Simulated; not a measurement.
C5H10AlB: results and run times by method

C5H10AlB (SMILES CB(C)C1C=[C]1[AlH2]) has 17 atoms, and is taken here as neutral and with spin multiplicity 1. A run at the r²SCAN-D4/def2-SVP level (152 basis functions) took 2.7 s, on 4 threads of an Arm Neoverse V1. Every run below took under ten seconds.

Neighbour distances include: Al–C 1.94 Å, C–C 1.30 to 1.63 Å, B–C 1.53 to 1.59 Å, Al–H 1.55 Å. Single points, computed with an electronic-structure code. Each run used 4 threads of an Arm Neoverse V1.

Method     Basis                     Energy (hartree)  Wall time  Notes
r²SCAN-D4  def2-SVP (152 functions)  −463.32910        2.7 s      no search from other starts
HF         STO-3G (49 functions)     −456.13383        0.50 s

No cost ratio is given, since the runs differ in settings.

The r²SCAN-D4/def2-SVP run was launched with:
    dft run input.yaml --threads 4 --pin off --max-ram 7830MiB --events-out events.jsonl --progress --plain --runs-dir runs

Times are wall-clock times, each measured once on a shared host, where other jobs can slow it. The program was a development build of December 2026, and later builds may differ in speed. Unless noted, its times include a search for a lower state from other starts. Results belong to these settings; their convergence is not shown here.
